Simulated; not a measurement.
# How long does CCSD(T) take for C2HF2Si?

C2HF2Si has 6 atoms, and is taken here with a charge of +1 and with spin multiplicity 1. A run at the CCSD(T)/def2-SVP level (79 basis functions) took 3.9 s, on 1 thread of an Arm Neoverse V2. Every run below took under ten seconds.

Neighbour distances: Si–F 1.56 Å, Si–C 1.76 Å, C–C 1.32 Å, C–H 1.11 Å. Single points, run with an electronic-structure code. Settings: def2-SVP (79 functions). Each one ran with 1 thread of an Arm Neoverse V2.

| Method | Energy (hartree) | Correlation energy (hartree) | Wall time | Notes |
| --- | --- | --- | --- | --- |
| PBE | −564.87680 | – | 1.2 s |  |
| SVWN5 | −562.18328 | – | 0.74 s |  |
| r²SCAN | −565.15263 | – | 2.6 s |  |
| HF | −563.48477 | – | 0.52 s |  |
| B3LYP | −565.32842 | – | 1.6 s |  |
| PBE0-D4 | −564.90475 | – | 1.6 s |  |
| ωB97M-V | −565.22731 | – | 7.8 s |  |
| B2PLYP | −564.96611 | – | 2.9 s | 9 frozen orbitals |
| MP2 | −564.14930 | −0.66452 | 0.68 s | 9 frozen orbitals |
| RPA@PBE | −564.46766 | −1.03726 | 2.9 s | 9 frozen orbitals |
| CCSD(T) | −564.19792 | −0.71315 | 3.9 s | 9 frozen orbitals |

On like hardware and at like settings, r²SCAN took about 2.1 times as long as PBE, and ωB97M-V about 6.4 times. No ratio to PBE is drawn for some of the others, because of different settings, searches for a lower state or a very short run. MP2 gives 93 % of the correlation energy of CCSD(T).

The CCSD(T) run was launched with `dft run in.yaml --threads 1 --pin off --max-ram 3480MiB --events-out events.jsonl --progress --plain --runs-dir runs`.

Times are wall-clock times, each measured once on a shared host, where other jobs can slow it. The program was a development build of December 2026, and later builds may differ in speed. Unless noted, its times include a search for a lower state from other starts. Results belong to these settings; their convergence is not shown here.
